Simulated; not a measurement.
# CH4BMg: results and run times by method

CH4BMg (SMILES [BH][Mg][CH3]) has 7 atoms, and is taken here as neutral and with spin multiplicity 2. A run at the CCSD(T)/def2-TZVPP level (150 basis functions) took 96 s, on 2 threads of an Intel Xeon Platinum 8488C (Sapphire Rapids). Every run below took under five minutes.

Neighbour distances: Mg–C 2.08 Å, Mg–B 2.20 Å, C–H 1.09 to 1.10 Å, B–H 1.20 Å. Single points, computed with an electronic-structure code. Settings: def2-TZVPP (150 functions); unrestricted. Hardware for each run: 2 threads of an Intel Xeon Platinum 8488C (Sapphire Rapids).

| Method | Energy (hartree) | Correlation energy (hartree) | Wall time | Notes |
| --- | --- | --- | --- | --- |
| PBE-D4 | −265.10690 | – | 27 s |  |
| r²SCAN-D4 | −265.26420 | – | 52 s |  |
| B3LYP-D4 | −265.37497 | – | 27 s |  |
| PBE0-D4 | −265.14245 | – | 26 s |  |
| ωB97M-V | −265.27814 | – | 91 s |  |
| CCSD(T) | −264.91647 | −0.51086 | 96 s | 3 frozen orbitals |

No ratio to PBE-D4 is drawn for the higher levels, because of different settings or searches for a lower state.

The CCSD(T) run was launched with `dft run in.yaml --threads 2 --pin off --events-out ev --progress --plain --max-ram 4352MiB`.

Times are wall-clock times, each measured once on a shared host, where other jobs can slow it. The program was a development build of December 2026, and later builds may differ in speed. Unless noted, its times include a search for a lower state from other starts. Results belong to these settings; their convergence is not shown here.
